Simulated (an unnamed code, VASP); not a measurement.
The cost of calculations on CuSn

The system is a crystal of composition CuSn. A run at the HSE06 level (4 atoms, 4×4×3 k mesh) took 22 s in the unnamed code, on 2 threads of an Arm Neoverse V2.

Cell: 4 atoms, space group P6_3/mmc, edges of 4.190, 4.190 and 5.086 Å, angles of 90°, 90° and 120°, 19.33 Å³ per atom. Single points with forces and stress, run with the unnamed code. Settings: no spin polarisation.

Method  Basis              k mesh  Gap (eV)  Pressure (GPa)  Wall time  Hardware                                         Notes
LDA     all-electron LAPW  7×7×5   none      −7.1            29 s       2 threads, Arm Neoverse V1                       also bands on a path
PBEsol  all-electron LAPW  7×7×5   none      −4.4            30 s       2 threads, Arm Neoverse V1                       also bands on a path
r²SCAN  PAW, 500 eV        7×7×5   none      −3.1            4.5 s      2 threads, Intel Xeon Platinum 8375C (Ice Lake)
HSE06   PAW, 420 eV        4×4×3   none      −1.8            22 s       2 threads, Arm Neoverse V2                       also DOS
PBE0    PAW, 420 eV        4×4×3   none      −2.1            23 s       2 threads, Arm Neoverse V2                       also DOS and fields on a grid

No ratio to LDA is drawn for r²SCAN, HSE06 or PBE0, since the runs differ in hardware and settings.

The starting cell is the same as above. Relaxations of cell and atoms, computed with VASP 6.6.1. Settings: plane waves to 600 eV with PAW (Cu, Sn_d); no spin polarisation.

Method  k mesh    Relaxed volume (Å³/atom)  Gap (eV)
PBEsol  12×12×8   18.34                     none
r²SCAN  12×12×10  18.65                     none

The HSE06 run was launched with:
    dft run input.yaml --threads 2 --pin off --max-ram 5632MiB --backend cpu --events-out ev --progress --plain --runs-dir out

Times are wall-clock times, each measured once on a shared host, where other jobs can slow it. The unnamed code was a development build of December 2026, and later builds may differ in speed. The results hold for the settings shown, and need not be converged.
